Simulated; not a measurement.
# The cost of calculations on Gd4Sb3

The system is a crystal of composition Gd4Sb3. A relaxation of cell and atoms at the r²SCAN level (14 atoms, 6×6×6 k mesh) needed 19 min, on 4 threads of an Arm Neoverse V1.

Starting cell: 14 atoms, space group I-43d, edges of 8.068 Å, angles of 109.5°, 28.88 Å³ per atom. Relaxations of cell and atoms, computed with an electronic-structure code. Further output: populations. Settings: a 6×6×6 k mesh; spin-polarised. Each one ran with 4 threads of an Arm Neoverse V1.

| Method | Basis | Relaxed volume (Å³/atom) | Gap (eV) | Net moment (μB) | Wall time |
| --- | --- | --- | --- | --- | --- |
| PBE | PAW, 420 eV | 29.06 | none | 60.45 | 8.7 min |
| r²SCAN | PAW, 500 eV | 28.83 | none | 62.00 | 19 min |

No ratio is drawn from the two times, since the runs differ in settings.

The r²SCAN run was launched with `dft run input.yaml --threads 4 --pin off --max-ram 8192MiB --backend cpu --events-out ev --progress --plain --runs-dir out`.

Each time is the wall time of a single run on a host shared with other jobs, which makes it rough. The program was a development build of December 2026, and later builds may differ in speed. With spin, its times can include a search for a lower state. Some runs may not have reached the lowest state. Results belong to these settings; their convergence is not shown here.
